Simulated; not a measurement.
# What PBEsol and r²SCAN cost for Mg7O7

The system is a slab of composition Mg7O7. A run at the r²SCAN level (14 atoms, 8×8×1 k mesh) took 9.2 s, on 8 threads of an Arm Neoverse V1. Every run below took under five minutes.

Cell: 14 atoms, edges of 2.980, 2.980 and 28.694 Å, angles of 90°. Single points with forces, computed with an electronic-structure code. Settings: no spin polarisation. Each run used 8 threads of an Arm Neoverse V1.
- PBEsol (plane waves to 420 eV with PAW (an earlier set); 4×4×1 mesh): 1.9 s; gap 3.73 eV, largest force 0.007 eV/Å
- r²SCAN (plane waves to 500 eV with PAW (an earlier set); 8×8×1 mesh): 9.2 s; gap 4.34 eV, largest force 0.060 eV/Å

No cost ratio is given, since the runs differ in settings.

Another structure of this composition, at the start: 14 atoms, edges of 2.973, 2.973 and 27.613 Å, angles of 90°. Relaxation of the atoms, computed with an electronic-structure code. Settings: plane waves to 500 eV with PAW; a 9×9×1 k mesh; no spin polarisation. r²SCAN took 3.4 min on 1 thread of an Arm Neoverse V2. Result: gap 4.33 eV.

The r²SCAN (single point) run was launched with `dft run input.yaml --threads 8 --pin off --max-ram 18432MiB --backend cpu --events-out ev --progress --plain --runs-dir out`.

Each time is the wall time of a single run on a host shared with other jobs, which makes it rough. The times of the program are those of a development build of December 2026. Gaps lie between the cell's highest filled and lowest empty level on the k mesh. The results hold for the settings shown, and need not be converged.
